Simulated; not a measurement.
# Pt36C2H4 at 3 levels of theory: results, times and hardware

The system is a slab of composition Pt36C2H4. A run at the r²SCAN level (42 atoms, 4×4×1 k mesh) took 9.6 s, on one NVIDIA H100 GPU and 4 threads of an AMD EPYC 7R13 (Zen 3). Every run below took under ten seconds.

Cell: 42 atoms, edges of 8.316, 8.316 and 23.290 Å, angles of 90°, 90° and 60°. Single points with forces, computed with an electronic-structure code. Settings: a 4×4×1 k mesh; no spin polarisation. Each run used one NVIDIA H100 GPU and 4 threads of an AMD EPYC 7R13 (Zen 3).
- PBE (plane waves to 420 eV with PAW): 6.8 s; no gap, largest force 0.693 eV/Å
- revPBE-D3(BJ) (plane waves to 420 eV with PAW): 4.7 s; no gap, largest force 0.588 eV/Å
- r²SCAN (plane waves to 500 eV with PAW): 9.6 s; no gap, largest force 0.489 eV/Å

No ratio to PBE is drawn for r²SCAN, since the runs differ in settings.

Each time is the wall time of a single run on a shared host, where other jobs can slow it. Other jobs may have used the GPU too. The times of the program are those of a development build of December 2026. The results hold for the settings shown, and need not be converged.
